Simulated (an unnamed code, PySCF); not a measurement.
# CH10Ge2Si: results and run times by method

CH10Ge2Si (SMILES C[SiH]([GeH3])[GeH3]) has 14 atoms, and is taken here as neutral and with spin multiplicity 1. An NMR calculation at the PBE0/pcSseg-1 level (173 basis functions) needed 38 s in PySCF, on 1 thread of an Arm Neoverse V1.

Neighbour distances include: Ge–Si 2.38 Å, Si–C 1.89 Å, Ge–H 1.54 Å, Si–H 1.50 Å. NMR calculation with field gradients, computed with PySCF 2.14.0 (with in-house routines). Settings: pcSseg-1 (173 functions); density fitting. PBE0 took 38 s on 1 thread of an Arm Neoverse V1. Result: mean C shielding 190.8 ppm, mean H shielding 28.59 ppm, HOMO–LUMO gap 7.70 eV.

Neighbour distances at the start include: Ge–Si 2.28 Å, Si–C 1.83 Å, Ge–H 1.48 to 1.64 Å, Si–H 1.45 Å. Geometry optimisation, computed with the unnamed code. Settings: def2-mTZVP (143 functions); HF. Result: energy −4483.35371 hartree, dipole 1.02 D.

Times are wall-clock times, each measured once on a host shared with other jobs, which makes it rough. The results hold for the settings shown, and need not be converged.
